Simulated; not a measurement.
# Ga4BiN3: results and run times by method

The system is a crystal of composition Ga4BiN3. A run at the r²SCAN level (8 atoms, 8×8×2 k mesh) needed 16 s, on 2 threads of an AMD EPYC 7R13 (Zen 3). Every run below took under five minutes.

Cell: 8 atoms, space group P-4m2, edges of 3.180, 3.180 and 12.349 Å, angles of 90°, 15.61 Å³ per atom. Single points with forces, stress and bands on a path, computed with an electronic-structure code. Settings: an 8×8×2 k mesh; no spin polarisation. Each one ran with 2 threads of an AMD EPYC 7R13 (Zen 3).

| Method | Basis | Gap (eV) | Pressure (GPa) | Largest force (eV/Å) | Wall time |
| --- | --- | --- | --- | --- | --- |
| PBE | PAW, 420 eV | none | 3.9 | 0.326 | 15 s |
| r²SCAN | PAW, 500 eV | none | 0.0 | 0.001 | 16 s |

No cost ratio is given, since the runs differ in settings.

Starting cell: 8 atoms, space group P-4m2, edges of 3.222, 3.222 and 12.425 Å, angles of 90°, 16.12 Å³ per atom. Relaxation of cell and atoms, computed with an electronic-structure code. Further output: fields on a grid. Settings: plane waves to 500 eV with PAW; an 8×8×2 k mesh; no spin polarisation. r²SCAN took 77 s on 2 threads of an AMD EPYC 7R13 (Zen 3). Result: relaxed volume 15.61 Å³/atom, no gap.

The r²SCAN (single point) run was launched with `dft run input.yaml --threads 2 --pin off --max-ram 20275MiB --backend cpu --events-out ev --progress --plain --runs-dir out`.

Each time is the wall time of a single run on a host shared with other jobs, which makes it rough. The times of the program are those of a development build of December 2026. The results hold for the settings shown, and need not be converged.
